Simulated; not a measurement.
# What HF and r²SCAN cost for GaSi2NH6F2

GaSi2NH6F2 (SMILES F[SiH2][NH][Ga]([F])[SiH3]) has 12 atoms, and is taken here as neutral and with spin multiplicity 1. A run at the r²SCAN-D4/def2-SVP level (140 basis functions) finished in 3.3 s, on 2 threads of an Arm Neoverse V1.

Neighbour distances include: Ga–Si 2.40 Å, Ga–F 1.80 Å, Ga–N 1.93 Å, Si–F 1.66 Å. Single points, computed with an electronic-structure code. Each run used 2 threads of an Arm Neoverse V1.

| Method | Basis | Energy (hartree) | HOMO–LUMO gap (eV) | Wall time | Notes |
| --- | --- | --- | --- | --- | --- |
| r²SCAN-D4 | def2-SVP (140 functions) | −2761.22456 | 4.68 | 3.3 s | no search from other starts |
| HF | STO-3G (57 functions) | −2725.45964 | – | 0.54 s |  |

No cost ratio is given, since the runs differ in settings.

The r²SCAN-D4/def2-SVP run was launched with `dft run input.yaml --threads 2 --pin off --max-ram 6090MiB --events-out events.jsonl --progress --plain --runs-dir runs`.

Times are wall-clock times, each measured once on a shared host, where other jobs can slow it. The times of the program are those of a development build of December 2026. Unless noted, its times include a search for a lower state from other starts. The results hold for the settings shown, and need not be converged.
